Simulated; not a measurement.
# MgGa46N48: results and run times by method

The system is a supercell of composition MgGa46N48 with a charge of −4 per cell. A run at the HSE06 level (95 atoms, 1×1×1 shifted k mesh) needed 28 s, on one NVIDIA H100 GPU and 4 threads of an AMD EPYC 7R13 (Zen 3).

Cell: 95 atoms, edges of 11.150, 11.150 and 10.487 Å, angles of 90°, 90° and 120°, 11.88 Å³ per atom. Single points with forces, run with an electronic-structure code. Settings: a 1×1×1 shifted k mesh; no spin polarisation. Each run used one NVIDIA H100 GPU and 4 threads of an AMD EPYC 7R13 (Zen 3).

| Method | Basis | Gap (eV) | Largest force (eV/Å) | Wall time |
| --- | --- | --- | --- | --- |
| r²SCAN | PAW (an earlier set), 500 eV | 2.37 | 0.280 | 3.5 s |
| HSE06 | PAW (an earlier set), 420 eV | 3.20 | 0.355 | 28 s |

No cost ratio is given, since the runs differ in settings.

Each time is the wall time of a single run on a shared host, where other jobs can slow it. Other jobs may have used the GPU too. The program was a development build of December 2026, and later builds may differ in speed. Gaps lie between the cell's highest filled and lowest empty level on the k mesh. The results hold for the settings shown, and need not be converged.
